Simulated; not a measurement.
# How long does CCSD(T) take for C6H11N?

C6H11N (SMILES NC1C2CCCC12) has 18 atoms, and is taken here as neutral and with spin multiplicity 1. A run at the CCSD(T)/def2-SVP level (153 basis functions) took 37 s, on 4 threads of an Arm Neoverse V1. Every run below took under a minute.

Neighbour distances: C–N 1.43 Å, C–C 1.49 to 1.54 Å, N–H 1.02 Å, C–H 1.09 to 1.10 Å. Single points, computed with an electronic-structure code. Each one ran with 4 threads of an Arm Neoverse V1.

| Method | Basis | Energy (hartree) | Correlation energy (hartree) | Wall time | Notes |
| --- | --- | --- | --- | --- | --- |
| MP2 | def2-TZVPP (371 functions) | −289.35035 | −1.22687 | 9.9 s | 7 frozen orbitals |
| CCSD(T) | def2-SVP (153 functions) | −288.92077 | −1.11075 | 37 s | 7 frozen orbitals |

No cost ratio is given, since the runs differ in settings.

Another geometry was used too. Neighbour distances: C–N 1.43 Å, C–C 1.50 to 1.54 Å, N–H 1.01 to 1.02 Å, C–H 1.08 to 1.09 Å. Single point, run with an electronic-structure code. Settings: def2-SVP (153 functions); no search from other starts. r²SCAN-D4 took 2.0 s on 4 threads of an Arm Neoverse V1. Result: energy −289.58741 hartree.

The CCSD(T)/def2-SVP run was launched with `dft run input.yaml --threads 4 --pin off --max-ram 7830MiB --events-out events.jsonl --progress --plain --runs-dir runs`.

Each time is the wall time of a single run on a shared host, where other jobs can slow it. The times of the program are those of a development build of December 2026. Unless noted, its times include a search for a lower state from other starts. The results hold for the settings shown, and need not be converged.
